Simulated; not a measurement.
# How long does r²SCAN take for C2HGeLi?

C2HGeLi (SMILES [CH][C]1[Li][Ge]1) has 5 atoms, and is taken here as neutral and with spin multiplicity 3, which need not be its ground state. A run at the r²SCAN-D4/def2-SVP level (74 basis functions) took 5.1 s, on 1 thread of an Arm Neoverse V1. Every run below took under ten seconds.

Neighbour distances include: Ge–C 1.92 Å, Li–Ge 2.43 Å, C–C 1.22 Å, Li–C 2.25 Å. Single points, run with an electronic-structure code. Settings: unrestricted. Each one ran with 1 thread of an Arm Neoverse V1.

| Method | Basis | Energy (hartree) | Wall time | Notes |
| --- | --- | --- | --- | --- |
| r²SCAN-D4 | def2-SVP (74 functions) | −2160.86592 | 5.1 s | no search from other starts |
| HF | STO-3G (34 functions) | −2134.37899 | 0.56 s |  |

No ratio is drawn from the two times, since the runs differ in settings. ⟨S²⟩ of the unrestricted determinant reaches 2.32, against 2.00 for a pure spin state.

The r²SCAN-D4/def2-SVP run was launched with `dft run input.yaml --threads 1 --pin off --max-ram 2610MiB --events-out events.jsonl --progress --plain --runs-dir runs`.

Each time is the wall time of a single run on a host shared with other jobs, which makes it rough. The times of the program are those of a development build of December 2026. Unless noted, its times include a search for a lower state from other starts. The results hold for the settings shown, and need not be converged.
